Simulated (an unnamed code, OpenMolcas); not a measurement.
Timings for GeH2OF: r²SCAN, CCSD(T) and more

GeH2OF (SMILES [O][GeH2][F]) has 5 atoms, and is taken here as neutral and with spin multiplicity 2. A run at the CCSD(T)/cc-pVDZ level (65 basis functions) finished in 35 s in OpenMolcas, on 1 thread of an Arm Neoverse V1.

Neighbour distances: Ge–F 1.75 Å, Ge–O 1.61 Å, Ge–H 1.52 Å. Single points, run with OpenMolcas 26.06. Each one ran with 1 thread of an Arm Neoverse V1.

Method   Basis                    Energy (hartree)  Dipole (D)  Wall time  Notes
r²SCAN   6-31G (49 functions)     −2252.71175       2.79        29 s       unrestricted; also forces
HF       def2-SVP (70 functions)  −2250.39553       2.24        15 s       unrestricted; also forces
B3LYP    6-31G* (69 functions)    −2252.96730       2.19        32 s       unrestricted; Cartesian functions; also forces
PBE0     def2-SVP (70 functions)  −2252.37198       2.17        32 s       unrestricted; also forces
CCSD(T)  cc-pVDZ (65 functions)   −2251.25467       –           35 s       11 frozen orbitals; restricted open-shell

At the same numerical settings on the same kind of machine, PBE0/def2-SVP took about 2.1 times as long as HF/def2-SVP. No ratio to HF/def2-SVP is drawn for B3LYP/6-31G* or CCSD(T)/cc-pVDZ, since the runs differ in settings.

Neighbour distances at the start: Ge–F 1.76 Å, Ge–O 1.78 Å, Ge–H 1.55 Å. Geometry optimisations, run with the unnamed code. Settings: def2-TZVP (122 functions); unrestricted.

Method   Energy (hartree)  Dipole (D)  Hardware
HF       −2250.91912       2.56        1 thread, Arm Neoverse V2
PBE0-D4  −2252.88276       2.45        1 thread, Arm Neoverse V1

The CCSD(T)/cc-pVDZ run was launched with:
    pymolcas calc.input > calc.log

Each time is the wall time of a single run on a shared host, where other jobs can slow it. The unnamed code was a development build of December 2026. Results belong to these settings; their convergence is not shown here.
